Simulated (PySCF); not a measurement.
What BLYP and CAM-B3LYP cost for C2H6O2Ra

C2H6O2Ra has 11 atoms, and is taken here as neutral and with spin multiplicity 1. A run at the CAM-B3LYP level (126 basis functions) needed 7.0 s in PySCF, on 2 threads of an Arm Neoverse V2, building on an earlier run. Every run below took under ten seconds.

Neighbour distances: Ra–O 2.43 Å, C–O 1.38 Å, C–H 1.13 Å. Single points with forces, run with PySCF 2.14.0. Settings: Ra CRENBL with ECP78, O def2-SVP, C def2-SVP, H def2-SVP (126 functions); density fitting; started from an earlier run. Each one ran with 2 threads of an Arm Neoverse V2.

Method     Energy (hartree)  HOMO–LUMO gap (eV)  Wall time
BLYP       −254.10404        1.72                5.5 s
BP86       −254.27089        2.05                5.2 s
TPSS       −254.26230        2.13                9.3 s
CAM-B3LYP  −254.08886        5.74                7.0 s

No ratio to BLYP is drawn for TPSS or CAM-B3LYP, because of a start from an earlier run.

The CAM-B3LYP run was launched with:
    OMP_NUM_THREADS=2 python run.py

Each time is the wall time of a single run on a shared host, where other jobs can slow it. The results hold for the settings shown, and need not be converged.
